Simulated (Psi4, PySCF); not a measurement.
# Timings for C2H2ClN: r²SCAN and B2PLYP

C2H2ClN has 6 atoms, and is taken here with a charge of +1 and with spin multiplicity 2. A run at the B2PLYP/def2-TZVP level (142 basis functions) took 68 s in PySCF, on 1 thread of an Arm Neoverse V1.

Neighbour distances include: C–Cl 1.67 Å, C–N 1.46 to 1.58 Å, C–C 1.27 Å, N–H 1.03 Å. Single point, run with Psi4 1.11. Settings: def2-TZVP (142 functions); unrestricted; density fitting; r²SCAN. Result: energy −591.86644 hartree.

Another geometry was used too. Neighbour distances include: C–Cl 1.66 Å, C–N 1.46 to 1.54 Å, C–C 1.27 Å, N–H 1.02 Å. Single point, computed with PySCF 2.14.0. Settings: def2-TZVP (142 functions); unrestricted. B2PLYP (8 frozen orbitals) took 68 s on 1 thread of an Arm Neoverse V1. Result: energy −591.72866 hartree.

The B2PLYP run was launched with `OMP_NUM_THREADS=1 python input.py`.

Times are wall-clock times, each measured once on a shared host, where other jobs can slow it. Results belong to these settings; their convergence is not shown here.
